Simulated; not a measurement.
# Timings for SiN2H6Cl: r²SCAN and PBE0

SiN2H6Cl (SMILES N[SiH]([NH3+])Cl) has 10 atoms, and is taken here with a charge of +1 and with spin multiplicity 3, which need not be its ground state. A run at the PBE0/def2-TZVPD level (217 basis functions) needed 51 s, on 1 thread of an Intel Xeon 6975P-C (Granite Rapids). Every run below took under a minute.

Neighbour distances: Si–Cl 2.03 Å, Si–N 1.68 to 1.94 Å, Si–H 1.47 Å, N–H 1.02 to 1.03 Å. Single point, computed with an electronic-structure code. Settings: def2-TZVPD (217 functions); unrestricted. PBE0 took 51 s on 1 thread of an Intel Xeon 6975P-C (Granite Rapids). Result: energy −862.09802 hartree.

Another geometry was used too. Neighbour distances: Si–Cl 1.97 Å, Si–N 1.70 to 1.97 Å, Si–H 1.45 Å, N–H 1.01 to 1.02 Å. Single point, computed with an electronic-structure code. Settings: def2-SVP (94 functions); unrestricted; no search from other starts. r²SCAN-D4 took 3.9 s on 1 thread of an Intel Xeon 6975P-C (Granite Rapids). Result: energy −861.98672 hartree.

The PBE0/def2-TZVPD run was launched with `dft run input.yaml --threads 1 --pin off --max-ram 2610MiB --events-out events.jsonl --progress --plain --runs-dir runs`.

Each time is the wall time of a single run on a shared host, where other jobs can slow it. The times of the program are those of a development build of December 2026. Unless noted, its times include a search for a lower state from other starts. The results hold for the settings shown, and need not be converged.
